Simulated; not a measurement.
# The cost of calculations on C4H6GeO4

C4H6GeO4 has 15 atoms, and is taken here as neutral and with spin multiplicity 3, which need not be its ground state. A run at the PBE0-D4/def2-TZVP level (332 basis functions) took 52 s, on 4 threads of an Arm Neoverse V1.

Neighbour distances: Ge–O 2.02 to 2.25 Å, C–O 1.26 to 1.30 Å, C–C 1.50 Å, C–H 1.10 to 1.11 Å. Single points, computed with an electronic-structure code. Settings: def2-TZVP (332 functions); unrestricted; no search from other starts. Hardware for each run: 4 threads of an Arm Neoverse V1.
- PBE-D4 (started from an earlier run): 16 s; energy −2533.28245 hartree
- r²SCAN-D4 (started from an earlier run): 32 s; energy −2533.84471 hartree
- PBE0-D4: 52 s; energy −2533.31838 hartree

No ratio to PBE-D4 is drawn for r²SCAN-D4 or PBE0-D4, because of different settings or a start from an earlier run.

The PBE0-D4 run was launched with `dft run in.yaml --threads 4 --pin off --events-out ev --progress --plain --max-ram 4787MiB`.

Times are wall-clock times, each measured once on a shared host, where other jobs can slow it. The program was a development build of December 2026, and later builds may differ in speed. Results belong to these settings; their convergence is not shown here.
